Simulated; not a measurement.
# Timings for C2H12N4Ti: PBE, CCSD(T) and more

C2H12N4Ti has 19 atoms, and is taken here with a charge of +1 and with spin multiplicity 2. A run at the CCSD(T)/def2-TZVPP level (418 basis functions) needed 3.3 min, on one NVIDIA H100 GPU and 4 threads of an AMD EPYC 7R13 (Zen 3). Every run below took under five minutes.

Neighbour distances include: Ti–N 1.88 to 1.91 Å, Ti–C 2.79 Å, C–N 1.44 Å, N–H 1.01 Å. Single points, run with an electronic-structure code. Settings: unrestricted. Each one ran with one NVIDIA H100 GPU and 4 threads of an AMD EPYC 7R13 (Zen 3).

| Method | Basis | Energy (hartree) | Correlation energy (hartree) | Wall time | Notes |
| --- | --- | --- | --- | --- | --- |
| PBE-D4 | def2-TZVPP (418 functions) | −1151.30728 | – | 15 s |  |
| r²SCAN-D4 | def2-TZVPP (418 functions) | −1151.68892 | – | 16 s |  |
| B3LYP-D4 | def2-TZVPP (418 functions) | −1151.92441 | – | 14 s |  |
| PBE0-D4 | def2-TZVPP (418 functions) | −1151.31969 | – | 13 s |  |
| ωB97M-V | def2-TZVPP (418 functions) | −1151.65545 | – | 8.5 s |  |
| B2PLYP | def2-TZVPP (418 functions) | −1151.45153 | – | 12 s | 11 frozen orbitals |
| MP2 | def2-QZVPP (795 functions) | −1150.64825 | −1.72767 | 21 s | 11 frozen orbitals |
| CCSD(T) | def2-TZVPP (418 functions) | −1150.63717 | −1.74615 | 3.3 min | 11 frozen orbitals |

No ratio to PBE-D4/def2-TZVPP is drawn for the higher levels, because of different settings or searches for a lower state.

The CCSD(T)/def2-TZVPP run was launched with `dft run in.yaml --threads 4 --pin off --events-out ev --progress --plain --max-ram 66560MiB --backend cuda --devices 0, --max-vram 37GiB`.

Each time is the wall time of a single run on a shared host, where other jobs can slow it. Other jobs may have used the GPU too. The program was a development build of December 2026, and later builds may differ in speed. Unless noted, its times include a search for a lower state from other starts. The results hold for the settings shown, and need not be converged.
